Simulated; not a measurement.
# Timings for V2H: PBE, r²SCAN and more

The system is a crystal of composition V2H. A relaxation of cell and atoms at the r²SCAN level (3 atoms, 8×8×4 k mesh) needed 36 s, on 1 thread of an Arm Neoverse V1. Every run below took under a minute.

Starting cell: 3 atoms, space group C2/m, edges of 2.688, 2.688 and 4.460 Å, angles of 94.6°, 94.6° and 67.9°, 9.90 Å³ per atom. Relaxations of cell and atoms, run with an electronic-structure code. Settings: an 8×8×4 k mesh; no spin polarisation.

| Method | Basis | Relaxed volume (Å³/atom) | Gap (eV) | Wall time | Hardware |
| --- | --- | --- | --- | --- | --- |
| PBE | PAW, 420 eV | 9.63 | none | 14 s | 1 thread, Arm Neoverse V2 |
| PBEsol | PAW, 420 eV | 9.30 | none | 12 s | 1 thread, Arm Neoverse V2 |
| r²SCAN | PAW, 500 eV | 9.48 | none | 36 s | 1 thread, Arm Neoverse V1 |

No ratio to PBE is drawn for r²SCAN, since the runs differ in hardware and settings.

The r²SCAN run was launched with `dft run input.yaml --threads 1 --pin off --max-ram 2560MiB --backend cpu --events-out ev --progress --plain --runs-dir out`.

Each time is the wall time of a single run on a shared host, where other jobs can slow it. The times of the program are those of a development build of December 2026. Results belong to these settings; their convergence is not shown here.
